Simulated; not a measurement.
# BaCdO2: results and run times by method

The system is a crystal of composition BaCdO2. A run at the HSE06 level (4 atoms, 4×4×4 k mesh) finished in 25 s, on 4 threads of an Intel Xeon 6975P-C (Granite Rapids). Every run below took under five minutes.

Cell: 4 atoms, space group R-3m, edges of 6.133 Å, angles of 34.6°, 16.57 Å³ per atom. Single points, computed with an electronic-structure code. Settings: no spin polarisation. Each run used 4 threads of an Intel Xeon 6975P-C (Granite Rapids).

| Method | Basis | k mesh | Gap (eV) | Pressure (GPa) | Largest force (eV/Å) | Wall time | Notes |
| --- | --- | --- | --- | --- | --- | --- | --- |
| PBE | PAW, 420 eV | 8×8×8 | 1.62 | – | – | 43 s | also optical spectra |
| r²SCAN | PAW, 500 eV | 8×8×8 | 2.15 | – | – | 65 s | also optical spectra |
| HSE06 | PAW, 420 eV | 4×4×4 | 2.96 | −0.4 | 0.079 | 25 s | also forces, stress and bands on a path |

No ratio to PBE is drawn for r²SCAN or HSE06, since the runs differ in settings.

The HSE06 run was launched with `dft run input.yaml --threads 4 --pin off --max-ram 3686MiB --backend cpu --events-out ev --progress --plain --runs-dir out`.

Times are wall-clock times, each measured once on a host shared with other jobs, which makes it rough. The program was a development build of December 2026, and later builds may differ in speed. Gaps are read on the k mesh, which can miss the band edges. Results belong to these settings; their convergence is not shown here.
